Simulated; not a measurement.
# Timings for C22F14: PBE, PBE0 and more

C22F14 (SMILES Fc1c(F)c(F)c2c(F)c3c(F)c4c(F)c5c(F)c(F)c(F)c(F)c5c(F)c4c(F)c3c(F)c2c1F) has 36 atoms, and is taken here as neutral and with spin multiplicity 1. A run at the PBE0-D4/def2-TZVP level (1116 basis functions) finished in 2.8 min, on 8 threads of an Intel Xeon Platinum 8259CL (Cascade Lake), building on an earlier run.

Neighbour distances: C–F 1.32 to 1.33 Å, C–C 1.37 to 1.46 Å. Single points, computed with an electronic-structure code. Settings: no search from other starts.

| Method | Basis | Energy (hartree) | HOMO–LUMO gap (eV) | Wall time | Hardware | Notes |
| --- | --- | --- | --- | --- | --- | --- |
| PBE-D4 | def2-TZVP (1116 functions) | −2234.73426 | 0.92 | 45 s | 8 threads, Intel Xeon Platinum 8259CL (Cascade Lake) | density fitting; started from an earlier run |
| r²SCAN-D4 | def2-SVP (504 functions) | −2233.35099 | 1.06 | 26 s | 8 threads, Intel Xeon Platinum 8259CL (Cascade Lake) | density fitting; started from an earlier run; also forces |
| HF | STO-3G (180 functions) | −2195.39265 | 6.56 | 8.0 s | 8 threads, Intel Xeon Platinum 8259CL (Cascade Lake) |  |
| B3LYP-D4 | def2-SVP (504 functions) | −2234.42411 | 1.95 | 46 s | 8 threads, AMD EPYC 7R43 (Zen 3) | density fitting; started from an earlier run |
| PBE0-D4 | def2-TZVP (1116 functions) | −2234.71828 | 2.14 | 2.8 min | 8 threads, Intel Xeon Platinum 8259CL (Cascade Lake) | density fitting; started from an earlier run |

No ratio to PBE-D4/def2-TZVP is drawn for r²SCAN-D4/def2-SVP, B3LYP-D4/def2-SVP or PBE0-D4/def2-TZVP, because of different hardware or settings or a start from an earlier run.

The PBE0-D4/def2-TZVP run was launched with `dft run in.yaml --threads 8 --pin off --events-out ev --progress --plain --max-ram 19148MiB`.

Times are wall-clock times, each measured once on a shared host, where other jobs can slow it. The program was a development build of December 2026, and later builds may differ in speed. Results belong to these settings; their convergence is not shown here.
